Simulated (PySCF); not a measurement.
# What ωB97X and LC-ωPBE cost for CH4BClN

CH4BClN (SMILES [CH2]B(N)Cl) has 8 atoms, and is taken here as neutral and with spin multiplicity 2. A run at the LC-ωPBE/def2-TZVP level (154 basis functions) finished in 13 s in PySCF, on 1 thread of an Arm Neoverse V1. Every run below took under a minute.

Neighbour distances include: B–Cl 1.79 Å, B–N 1.40 Å, B–C 1.53 Å, N–H 1.01 Å. Single points, run with PySCF 2.14.0 (with in-house routines). Settings: def2-TZVP (154 functions); unrestricted; density fitting. Each one ran with 1 thread of an Arm Neoverse V1.
- LC-ωPBE: 13 s; energy −580.21320 hartree, dipole 2.71 D
- ωB97X-D3(BJ): 8.8 s; energy −580.48389 hartree, dipole 2.70 D

Each time is the wall time of a single run on a shared host, where other jobs can slow it. The results hold for the settings shown, and need not be converged.
